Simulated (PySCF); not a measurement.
# C7H11Cl: results and run times by method

C7H11Cl (SMILES C=CCC(C)=CCCl) has 19 atoms, and is taken here as neutral and with spin multiplicity 1. An NMR calculation at the PBE0/6-31G* level (138 basis functions) took 26 s in PySCF, on 1 thread of an Arm Neoverse V1.

Neighbour distances: C–Cl 1.81 Å, C–C 1.32 to 1.51 Å, C–H 1.08 to 1.09 Å. NMR calculations, run with PySCF 2.14.0 (with in-house routines). Settings: density fitting. Each run used 1 thread of an Arm Neoverse V1.

| Method | Basis | Mean C shielding (ppm) | Mean H shielding (ppm) | HOMO–LUMO gap (eV) | Wall time |
| --- | --- | --- | --- | --- | --- |
| OLYP | cc-pVDZ (171 functions) | 106.4 | 28.02 | 4.66 | 44 s |
| BHandHLYP | 6-31G (98 functions) | 112.2 | 29.36 | 8.93 | 12 s |
| PBE0 | 6-31G* (138 functions) | 109.4 | 28.67 | 6.77 | 26 s |

No ratio to OLYP/cc-pVDZ is drawn for BHandHLYP/6-31G or PBE0/6-31G*, since the runs differ in settings.

Times are wall-clock times, each measured once on a shared host, where other jobs can slow it. The results hold for the settings shown, and need not be converged.
